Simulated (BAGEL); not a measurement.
# Timings for C2H3O3: HF, B3LYP and more

C2H3O3 has 8 atoms, and is taken here with a charge of +1 and with spin multiplicity 1. A run at the B3LYP/cc-pVDZ level (85 basis functions) finished in 19 s in BAGEL, on 1 thread of an Intel Xeon Platinum 8259CL (Cascade Lake). Every run below took under a minute.

Neighbour distances: C–O 1.20 to 1.48 Å, C–H 1.10 to 1.15 Å. Single points, computed with BAGEL 1.2.2. Settings: cc-pVDZ (85 functions); density fitting with qzvpp-jkfit. Each run used 1 thread of an Intel Xeon Platinum 8259CL (Cascade Lake).
- HF: 3.3 s; energy −301.57719 hartree, HOMO–LUMO gap 8.57 eV
- B3LYP: 19 s; energy −303.22782 hartree, HOMO–LUMO gap 2.20 eV
- PBE0: 22 s; energy −302.89945 hartree, HOMO–LUMO gap 2.56 eV

With matching settings and hardware, PBE0 took about 6.6 times as long as HF.

The B3LYP run was launched with `BAGEL_NUM_THREADS=1 BAGEL job.json > job.out`.

Times are wall-clock times, each measured once on a shared host, where other jobs can slow it. Results belong to these settings; their convergence is not shown here.
